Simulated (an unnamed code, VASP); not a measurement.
# Timings for Si30As: PBE, HSE06 and more

The system is a supercell of composition Si30As with a charge of −1 per cell. A run at the HSE06 level (31 atoms, 1×1×1 shifted k mesh) finished in 9.0 min in VASP, with 1 MPI rank on an Intel Xeon.

Cell: 31 atoms, edges of 9.474 Å, angles of 109.5°, 21.12 Å³ per atom. Single points with forces and stress, computed with VASP 6.6.1. Settings: no spin polarisation.
- PBE (plane waves to 400 eV with PAW (As, Si); 1×1×1 mesh; also fields on a grid): 89 s with 1 MPI rank on an Intel Xeon (Emerald Rapids); no gap, largest force 0.562 eV/Å
- r²SCAN (plane waves to 440 eV with PAW (As, Si); 1×1×1 shifted mesh; symmetry off): 7.1 min with 1 MPI rank on an Intel Xeon; no gap, largest force 0.323 eV/Å
- HSE06 (plane waves to 400 eV with PAW (As, Si); 1×1×1 shifted mesh; PRECFOCK = Fast; symmetry off): 9.0 min with 1 MPI rank on an Intel Xeon; largest force 0.338 eV/Å

No ratio to PBE is drawn for r²SCAN or HSE06, since the runs differ in hardware and settings. The times of r²SCAN and HSE06 include a first step with PBE, which took 2.3 min and 97 s.

The cell is the same as above. Single points with forces, run with the unnamed code. Settings: a 1×1×1 shifted k mesh; no spin polarisation.
- LDA (plane waves to 420 eV with PAW (an earlier set)): no gap, largest force 0.183 eV/Å
- r²SCAN (plane waves to 500 eV with PAW (an earlier set)): no gap, largest force 0.341 eV/Å
- r²SCAN (plane waves to 500 eV with PAW): no gap, largest force 0.336 eV/Å

No ratio to LDA is drawn for r²SCAN (CPU) or r²SCAN (GPU), since the runs differ in hardware or settings. A busy host probably lengthened the run of r²SCAN (GPU).

Each step of the HSE06 run was launched with `mpirun -np 1 vasp_std > vasp.out`.

Each time is the wall time of a single run on a host shared with other jobs, which makes it rough. The unnamed code was a development build of December 2026. The 1×1×1 mesh is coarse, and a denser one would cost more. Results belong to these settings; their convergence is not shown here.
